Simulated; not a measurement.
# Timings for MnCd3: PBE and r²SCAN

The system is a crystal of composition MnCd3. A run at the r²SCAN level (4 atoms, 10×10×10 k mesh) finished in 31 s, on 1 thread of an Arm Neoverse V2. Every run below took under a minute.

Cell: 4 atoms, space group Pm-3m, edges of 4.297 Å, angles of 90°, 19.84 Å³ per atom. Single points with forces and stress, run with an electronic-structure code. Settings: a 10×10×10 k mesh; no spin polarisation. Hardware for each run: 1 thread of an Arm Neoverse V2.
- PBE (plane waves to 420 eV with PAW): 8.5 s; no gap, pressure −6.3 GPa
- r²SCAN (plane waves to 500 eV with PAW; also fields on a grid): 31 s; no gap, pressure −9.1 GPa

No cost ratio is given, since the runs differ in settings.

The r²SCAN run was launched with `dft run input.yaml --threads 1 --pin off --max-ram 2560MiB --backend cpu --events-out ev --progress --plain --runs-dir out`.

Each time is the wall time of a single run on a host shared with other jobs, which makes it rough. The times of the program are those of a development build of December 2026. Results belong to these settings; their convergence is not shown here.
